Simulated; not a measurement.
# The cost of calculations on CH3SeSi

CH3SeSi has 6 atoms, and is taken here with a charge of −1 and with spin multiplicity 1. A run at the CCSD(T)/def2-TZVPPD level (193 basis functions) needed 84 s, on 2 threads of an Arm Neoverse V2.

Neighbour distances: C–Se 1.91 Å, Si–C 1.65 Å, Se–H 1.47 Å. No bond of normal length joins CH2SeSi and H, which come within 2.09 Å. Single points, computed with an electronic-structure code. Settings: def2-TZVPPD (193 functions). Each run used 2 threads of an Arm Neoverse V2.

| Method | Energy (hartree) | Correlation energy (hartree) | HOMO–LUMO gap (eV) | Wall time | Notes |
| --- | --- | --- | --- | --- | --- |
| PBE-D4 | −2730.24995 | – | – | 2.5 s |  |
| r²SCAN-D4 | −2730.73416 | – | – | 6.0 s |  |
| B3LYP-D4 | −2730.86657 | – | – | 4.3 s |  |
| PBE0-D4 | −2730.34109 | – | 3.65 | 3.6 s |  |
| ωB97M-V | −2730.60994 | – | – | 14 s |  |
| CCSD(T) | −2728.82862 | −0.65501 | – | 84 s | 15 frozen orbitals |

On like hardware and at like settings, r²SCAN-D4 took about 2.4 times as long as PBE-D4, ωB97M-V about 5.5 times and CCSD(T) about 34 times.

The CCSD(T) run was launched with `dft run in.yaml --threads 2 --pin off --events-out ev --progress --plain --max-ram 4352MiB`.

Times are wall-clock times, each measured once on a shared host, where other jobs can slow it. The program was a development build of December 2026, and later builds may differ in speed. Unless noted, its times include a search for a lower state from other starts. Results belong to these settings; their convergence is not shown here.
